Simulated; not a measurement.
# Ga64P64O at 2 levels of theory: results, times and hardware

The system is a supercell of composition Ga64P64O. A run at the HSE06 level (129 atoms, 1×1×1 shifted k mesh) needed 3.3 min, on one NVIDIA H100 GPU and 4 threads of an AMD EPYC 7R13 (Zen 3).

Cell: 129 atoms, edges of 15.420 Å, angles of 60°, 20.10 Å³ per atom. Single points with forces, computed with an electronic-structure code. Settings: a 1×1×1 shifted k mesh; no spin polarisation. Each run used one NVIDIA H100 GPU and 4 threads of an AMD EPYC 7R13 (Zen 3).
- r²SCAN (plane waves to 500 eV with PAW (an earlier set)): 10 s; no gap, largest force 0.283 eV/Å
- HSE06 (plane waves to 420 eV with PAW (an earlier set)): 3.3 min; gap 0.11 eV, largest force 0.365 eV/Å

No ratio is drawn from the two times, since the runs differ in settings. At one k point in this cell, the results of HSE06 may be off.

Times are wall-clock times, each measured once on a host shared with other jobs, which makes it rough. Other jobs may have used the GPU too. The times of the program are those of a development build of December 2026. Gaps lie between the cell's highest filled and lowest empty level on the k mesh. The 1×1×1 mesh is coarse, and a denser one would cost more. Results belong to these settings; their convergence is not shown here.
